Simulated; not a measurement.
# Ca2O3 at 6 levels of theory: results, times and hardware

Ca2O3 has 5 atoms, and is taken here as neutral and with spin multiplicity 1. A run at the MP2/def2-TZVP level (165 basis functions) needed 5.0 s, on 4 threads of an Arm Neoverse V2, building on an earlier run.

Neighbour distances: Ca–Ca 4.02 Å, Ca–O 1.93 to 2.15 Å, O–O 1.39 Å. Single points, computed with an electronic-structure code. Settings: def2-TZVP (165 functions); no search from other starts; started from an earlier run. Each one ran with 4 threads of an Arm Neoverse V2.
- PBE-D4 (also forces): 1.8 s; energy −1580.30168 hartree, HOMO–LUMO gap 0.01 eV, dipole 9.00 D
- r²SCAN-D4: 3.1 s; energy −1580.77094 hartree, HOMO–LUMO gap 0.01 eV
- PBE0-D4: 3.0 s; energy −1580.33369 hartree, HOMO–LUMO gap 0.56 eV
- ωB97M-V: 10 s; energy −1580.78385 hartree, HOMO–LUMO gap 2.20 eV
- B2PLYP (13 frozen orbitals): 3.2 s; energy −1580.51628 hartree
- MP2 (13 frozen orbitals): 5.0 s; energy −1579.24685 hartree, correlation energy −1.15619 hartree

No ratio to PBE-D4 is drawn for the higher levels, since the runs differ in settings.

The MP2 run was launched with `dft run in.yaml --threads 4 --pin off --events-out ev --progress --plain --max-ram 4787MiB`.

Times are wall-clock times, each measured once on a shared host, where other jobs can slow it. The times of the program are those of a development build of December 2026. The results hold for the settings shown, and need not be converged.
